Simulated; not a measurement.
# What LDA and CCSD(T) cost for C2H7CuOS

C2H7CuOS (SMILES C[S+](C)[Cu-][OH]) has 12 atoms, and is taken here as neutral and with spin multiplicity 1. A run at the CCSD(T)/def2-TZVPP level (297 basis functions) finished in 8.4 min, on 4 threads of an Arm Neoverse V2.

Neighbour distances include: Cu–S 2.15 Å, Cu–O 1.79 Å, C–S 1.80 Å, O–H 0.96 Å. Single points, computed with an electronic-structure code. Hardware for each run: 4 threads of an Arm Neoverse V2.

| Method | Basis | Energy (hartree) | Correlation energy (hartree) | HOMO–LUMO gap (eV) | Dipole (D) | Wall time | Notes |
| --- | --- | --- | --- | --- | --- | --- | --- |
| LDA | def2-TZVPP (297 functions) | −2189.05904 | – | 3.47 | – | 2.0 s |  |
| BLYP-D4 | def2-TZVPP (297 functions) | −2194.54336 | – | 3.43 | – | 3.6 s |  |
| B97M-V | def2-TZVPP (297 functions) | −2194.02155 | – | 3.80 | – | 16 s |  |
| r²SCAN-D4 | def2-TZVPP (297 functions) | −2194.36418 | – | 3.84 | 6.80 | 8.0 s | also forces |
| HSE06-D4 | def2-TZVPP (297 functions) | −2193.90474 | – | 4.94 | – | 6.0 s |  |
| PBE0-D4 | def2-TZVPP (297 functions) | −2193.92434 | – | 5.72 | – | 6.0 s |  |
| ωB97X-V | def2-TZVPP (297 functions) | −2194.21053 | – | 10.17 | – | 12 s |  |
| B2PLYP | def2-TZVPP (297 functions) | −2193.95324 | – | – | – | 12 s | 17 frozen orbitals |
| MP2 | def2-QZVPP (551 functions) | −2192.71243 | −1.43284 | – | – | 40 s | 17 frozen orbitals |
| RPA@PBE | def2-TZVPP (297 functions) | −2193.08134 | −1.96181 | – | – | 17 s | 17 frozen orbitals |
| CCSD(T) | def2-TZVPP (297 functions) | −2192.57535 | −1.35637 | – | – | 8.4 min | 17 frozen orbitals |

With matching settings and hardware, B2PLYP/def2-TZVPP took about 5.8 times as long as LDA/def2-TZVPP, RPA@PBE/def2-TZVPP about 8.5 times and CCSD(T)/def2-TZVPP about 250 times. No ratio to LDA/def2-TZVPP is drawn for r²SCAN-D4/def2-TZVPP or MP2/def2-QZVPP, since the runs differ in settings.

The CCSD(T)/def2-TZVPP run was launched with `dft run in.yaml --threads 4 --pin off --events-out ev --progress --plain --max-ram 11315MiB`.

Each time is the wall time of a single run on a host shared with other jobs, which makes it rough. The times of the program are those of a development build of December 2026. Unless noted, its times include a search for a lower state from other starts. The results hold for the settings shown, and need not be converged.
